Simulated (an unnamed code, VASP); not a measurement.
# How long does HSE06 take for ZnSe?

The system is a crystal of composition ZnSe. A run at the HSE06 level (2 atoms, 4×4×4 k mesh) needed 6.2 min in VASP, with 1 MPI rank on an Intel Xeon Platinum 8259CL (Cascade Lake).

Cell: 2 atoms, space group Pm-3m, edges of 3.325 Å, angles of 90°, 18.38 Å³ per atom. Single points, run with VASP 6.6.1. Settings: plane waves to 520 eV with PAW (Se, Zn); no spin polarisation.

| Method | k mesh | Gap (eV) | Pressure (GPa) | Wall time | Hardware |
| --- | --- | --- | --- | --- | --- |
| PBE | 8×8×8 | none | 1.4 | 9.0 s | 1 MPI rank, AMD EPYC 9R45 (Zen 5) |
| r²SCAN | 6×6×6 | none | −0.2 | 54 s | 1 MPI rank, Intel Xeon Platinum 8488C (Sapphire Rapids) |
| HSE06 | 4×4×4 | none | 1.6 | 6.2 min | 1 MPI rank, Intel Xeon Platinum 8259CL (Cascade Lake) |

No ratio to PBE is drawn for r²SCAN or HSE06, since the runs differ in hardware and settings. The times of r²SCAN and HSE06 include a first step with PBE, which took 11 s and 7.1 s.

The cell is the same as above. Single points with forces and stress, computed with the unnamed code. Settings: no spin polarisation.

| Method | Basis | k mesh | Gap (eV) | Pressure (GPa) | Notes |
| --- | --- | --- | --- | --- | --- |
| PBE | PAW, 420 eV | 6×6×6 | none | 1.1 |  |
| r²SCAN | PAW, 500 eV | 8×8×8 | none | 0.0 | also bands on a path |
| HSE06 | PAW, 420 eV | 6×6×6 | none | −0.2 |  |

No ratio to PBE is drawn for r²SCAN or HSE06, since the runs differ in hardware or settings.

Starting cell: 2 atoms, space group Pm-3m, edges of 3.346 Å, angles of 90°, 18.72 Å³ per atom. Relaxation of cell and atoms, computed with VASP 6.6.1. Settings: plane waves to 600 eV with PAW (Se, Zn); an 8×8×8 k mesh; no spin polarisation. r²SCAN took 7.5 min with 1 MPI rank on an Intel Xeon Platinum 8259CL (Cascade Lake). Result: relaxed volume 18.41 Å³/atom, no gap.

The time of r²SCAN includes a first step with PBE, which took 21 s.

Each step of the HSE06 (VASP) run was launched with `mpirun -np 1 vasp_std > vasp.out`.

Each time is the wall time of a single run on a shared host, where other jobs can slow it. The unnamed code was a development build of December 2026. The 4×4×4 mesh is coarse, and a denser one would cost more. The results hold for the settings shown, and need not be converged.
